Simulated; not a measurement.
CH6AlSi: results and run times by method

CH6AlSi (SMILES [CH3][AlH][SiH2-]) has 9 atoms, and is taken here with a charge of −1 and with spin multiplicity 1. A run at the CCSD(T)/def2-TZVPPD level (235 basis functions) finished in 58 s, on 2 threads of an Arm Neoverse V2.

Neighbour distances include: Al–Si 2.37 Å, Al–C 2.00 Å, Si–H 1.52 Å, Al–H 1.64 Å. Single points, run with an electronic-structure code. Settings: def2-TZVPPD (235 functions). Each one ran with 2 threads of an Arm Neoverse V2.

Method     Energy (hartree)  Correlation energy (hartree)  HOMO–LUMO gap (eV)  Wall time  Notes
PBE-D4     −573.33318        –                             –                   2.6 s
r²SCAN-D4  −573.59573        –                             –                   4.6 s
B3LYP-D4   −573.74138        –                             –                   3.5 s
PBE0-D4    −573.39098        –                             3.44                3.2 s
ωB97M-V    −573.59533        –                             –                   12 s
CCSD(T)    −572.69859        −0.47944                      –                   58 s       11 frozen orbitals

With matching settings and hardware, r²SCAN-D4 took about 1.8 times as long as PBE-D4, ωB97M-V about 4.4 times and CCSD(T) about 22 times.

Neighbour distances at the start include: Al–Si 2.34 Å, Al–C 2.10 Å, Si–H 1.54 Å, Al–H 1.67 Å. Geometry optimisations, computed with an electronic-structure code.

Method     Basis                       Energy (hartree)  Wall time  Hardware
revPBE-D4  def2-SVP (80 functions)     −573.33533        1.8 min    1 thread, Intel Xeon at 2.5 GHz (Skylake/Cascade Lake)
r²SCAN-D4  def2-SVP (80 functions)     −573.36034        2.1 min    1 thread, Intel Xeon at 2.5 GHz (Skylake/Cascade Lake)
PBE0-D4    def2-TZVPD (177 functions)  −573.38937        80 s       2 threads, Arm Neoverse V2

No ratio to revPBE-D4/def2-SVP is drawn for r²SCAN-D4/def2-SVP or PBE0-D4/def2-TZVPD, since the runs differ in hardware or settings.

The CCSD(T)/def2-TZVPPD run was launched with:
    dft run in.yaml --threads 2 --pin off --events-out ev --progress --plain --max-ram 4352MiB

Times are wall-clock times, each measured once on a host shared with other jobs, which makes it rough. The times of the program are those of a development build of December 2026. Unless noted, its times include a search for a lower state from other starts. Results belong to these settings; their convergence is not shown here.
